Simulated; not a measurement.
C4H11Al: results and run times by method

C4H11Al (SMILES C[CH2][Al]([CH3])[CH3]) has 16 atoms, and is taken here as neutral and with spin multiplicity 3, which need not be its ground state. A run at the PBE0/def2-SVPD level (192 basis functions) needed 17 s, on 2 threads of an Arm Neoverse V2. Every run below took under a minute.

Neighbour distances: Al–C 1.96 to 1.97 Å, C–C 1.53 Å, C–H 1.10 to 1.11 Å. Single point, computed with an electronic-structure code. Settings: def2-SVPD (192 functions); unrestricted. PBE0 took 17 s on 2 threads of an Arm Neoverse V2. Result: energy −400.80753 hartree.

Another geometry was used too. Neighbour distances: Al–C 1.99 to 2.01 Å, C–C 1.54 Å, C–H 1.09 to 1.10 Å. Single point, run with an electronic-structure code. Settings: def2-SVP (129 functions); unrestricted; no search from other starts. r²SCAN-D4 took 6.0 s on 2 threads of an Arm Neoverse V1. Result: energy −400.99274 hartree.

The PBE0/def2-SVPD run was launched with:
    dft run input.yaml --threads 2 --pin off --max-ram 4350MiB --events-out events.jsonl --progress --plain --runs-dir runs

Each time is the wall time of a single run on a shared host, where other jobs can slow it. The times of the program are those of a development build of December 2026. Unless noted, its times include a search for a lower state from other starts. Results belong to these settings; their convergence is not shown here.
